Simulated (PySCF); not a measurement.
# C8H7O: results and run times by method

C8H7O (SMILES C#CCc1cccc[o+]1) has 16 atoms, and is taken here with a charge of +1 and with spin multiplicity 1. An NMR calculation at the PBE0/pcSseg-1 level (188 basis functions) took 31 s in PySCF, on 1 thread of an Intel Xeon Platinum 8375C (Ice Lake). Every run below took under a minute.

Neighbour distances: C–O 1.32 Å, C–C 1.20 to 1.48 Å, C–H 1.05 to 1.10 Å. NMR calculations, run with PySCF 2.14.0 (with in-house routines). Settings: density fitting. Each one ran with 1 thread of an Intel Xeon Platinum 8375C (Ice Lake).
- LDA (6-31G, 95 functions): 20 s; mean C shielding 82.3 ppm, mean H shielding 25.48 ppm, HOMO–LUMO gap 1.92 eV
- PBE0 (pcSseg-1, 188 functions): 31 s; mean C shielding 62.8 ppm, mean H shielding 24.72 ppm, HOMO–LUMO gap 4.11 eV

No ratio is drawn from the two times, since the runs differ in settings.

Each time is the wall time of a single run on a shared host, where other jobs can slow it. The results hold for the settings shown, and need not be converged.
